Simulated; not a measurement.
# What r²SCAN and CCSD(T) cost for C3H3BrN2S

C3H3BrN2S (SMILES Sn1cc(Br)cn1) has 10 atoms, and is taken here as neutral and with spin multiplicity 1. A run at the CCSD(T)/def2-SVP level (135 basis functions) took 50 s, on 2 threads of an Arm Neoverse V2. Every run below took under a minute.

Neighbour distances include: C–Br 1.88 Å, N–S 1.72 Å, N–N 1.35 Å, C–N 1.32 to 1.37 Å. Single points, run with an electronic-structure code. Each one ran with 2 threads of an Arm Neoverse V2.
- MP2 (def2-TZVPP, 287 functions; 19 frozen orbitals): 18 s; energy −3195.55083 hartree, correlation energy −1.32622 hartree
- CCSD(T) (def2-SVP, 135 functions; 19 frozen orbitals): 50 s; energy −3194.66570 hartree, correlation energy −1.15092 hartree

No cost ratio is given, since the runs differ in settings.

Another geometry was used too. Neighbour distances include: C–Br 1.88 Å, N–S 1.71 Å, N–N 1.33 Å, C–N 1.32 to 1.35 Å. Single point, run with an electronic-structure code. Settings: def2-SVP (135 functions); no search from other starts. r²SCAN-D4 took 4.2 s on 2 threads of an Arm Neoverse V2. Result: energy −3197.15852 hartree, HOMO–LUMO gap 4.08 eV.

The CCSD(T)/def2-SVP run was launched with `dft run input.yaml --threads 2 --pin off --max-ram 5220MiB --events-out events.jsonl --progress --plain --runs-dir runs`.

Times are wall-clock times, each measured once on a host shared with other jobs, which makes it rough. The program was a development build of December 2026, and later builds may differ in speed. Unless noted, its times include a search for a lower state from other starts. The results hold for the settings shown, and need not be converged.
